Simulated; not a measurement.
# The cost of calculations on In7P7H20

In7P7H20 has 34 atoms, and is taken here as neutral and with spin multiplicity 3, which need not be its ground state. A run at the PBE0-D4/def2-TZVP level (729 basis functions) finished in 89 s, on one NVIDIA H100 GPU and 2 threads of an AMD EPYC 7R13 (Zen 3). Every run below took under five minutes.

Neighbour distances: In–P 2.55 to 2.70 Å, In–H 1.73 to 1.74 Å, P–H 1.43 to 1.44 Å. Single points, run with an electronic-structure code. Settings: def2-TZVP (729 functions); unrestricted; no search from other starts; density fitting; core potential. Hardware for each run: one NVIDIA H100 GPU and 2 threads of an AMD EPYC 7R13 (Zen 3).
- PBE-D4 (started from an earlier run): 47 s; energy −3731.52415 hartree
- PBE0-D4: 89 s; energy −3731.72904 hartree

No ratio is drawn from the two times, since the runs differ in settings.

The PBE0-D4 run was launched with `dft run in.yaml --threads 2 --pin off --events-out ev --progress --plain --max-ram 32768MiB --backend cuda --devices 0, --max-vram 18GiB`.

Times are wall-clock times, each measured once on a host shared with other jobs, which makes it rough. Other jobs may have used the GPU too. The program was a development build of December 2026, and later builds may differ in speed. Results belong to these settings; their convergence is not shown here.
